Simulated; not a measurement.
# Timings for C5H9NOS: r²SCAN, CCSD(T) and more

C5H9NOS (SMILES CCC(=O)CC(N)=S) has 17 atoms, and is taken here as neutral and with spin multiplicity 1. A run at the CCSD(T)/def2-SVP level (161 basis functions) needed 57 s, on 4 threads of an Arm Neoverse V2. Every run below took under a minute.

Neighbour distances include: C–S 1.65 Å, C–O 1.22 Å, C–N 1.34 Å, C–C 1.51 to 1.52 Å. Single points, run with an electronic-structure code. Each one ran with 4 threads of an Arm Neoverse V2.
- MP2 (def2-TZVPP, 385 functions; 12 frozen orbitals): 12 s; energy −723.00968 hartree, correlation energy −1.44057 hartree
- CCSD(T) (def2-SVP, 161 functions; 12 frozen orbitals): 57 s; energy −722.33611 hartree, correlation energy −1.27277 hartree

No cost ratio is given, since the runs differ in settings.

Another geometry was used too. Neighbour distances include: C–S 1.64 Å, C–O 1.21 Å, C–N 1.34 Å, C–C 1.50 to 1.52 Å. Single point, run with an electronic-structure code. Settings: def2-SVP (161 functions); no search from other starts. r²SCAN-D4 took 2.2 s on 2 threads of an Intel Xeon Gold 6455B (Sapphire Rapids). Result: energy −723.55739 hartree, HOMO–LUMO gap 2.96 eV.

The CCSD(T)/def2-SVP run was launched with `dft run input.yaml --threads 4 --pin off --max-ram 7830MiB --events-out events.jsonl --progress --plain --runs-dir runs`.

Times are wall-clock times, each measured once on a shared host, where other jobs can slow it. The times of the program are those of a development build of December 2026. Unless noted, its times include a search for a lower state from other starts. The results hold for the settings shown, and need not be converged.
